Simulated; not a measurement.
How long does CCSD(T) take for C6H10Si?

C6H10Si has 17 atoms, and is taken here with a charge of +1 and with spin multiplicity 2. A run at the CCSD(T)/def2-SVP level (152 basis functions) finished in 4.6 min, on 4 threads of an Intel Xeon at 2.5 GHz, building on an earlier run.

Neighbour distances: Si–C 1.88 Å, C–C 1.34 Å, Si–H 1.49 Å, C–H 1.10 Å. Single points, computed with an electronic-structure code. Settings: unrestricted; no search from other starts. Hardware for each run: 4 threads of an Intel Xeon at 2.5 GHz.

Method    Basis                      Energy (hartree)  Correlation energy (hartree)  Wall time  Notes
PBE-D4    def2-TZVP (283 functions)  −523.38587        –                             23 s       started from an earlier run
PBE0-D4   def2-TZVP (283 functions)  −523.43072        –                             46 s
PBE-QIDH  def2-TZVP (283 functions)  −523.26370        –                             66 s       11 frozen orbitals; started from an earlier run
CCSD(T)   def2-SVP (152 functions)   −522.29320        −0.96168                      4.6 min    11 frozen orbitals; started from an earlier run

No ratio to PBE-D4/def2-TZVP is drawn for PBE0-D4/def2-TZVP, PBE-QIDH/def2-TZVP or CCSD(T)/def2-SVP, because of different settings or a start from an earlier run.

The CCSD(T)/def2-SVP run was launched with:
    dft run in.yaml --threads 4 --pin off --events-out ev --progress --plain --max-ram 4787MiB

Times are wall-clock times, each measured once on a host shared with other jobs, which makes it rough. The program was a development build of December 2026, and later builds may differ in speed. The results hold for the settings shown, and need not be converged.
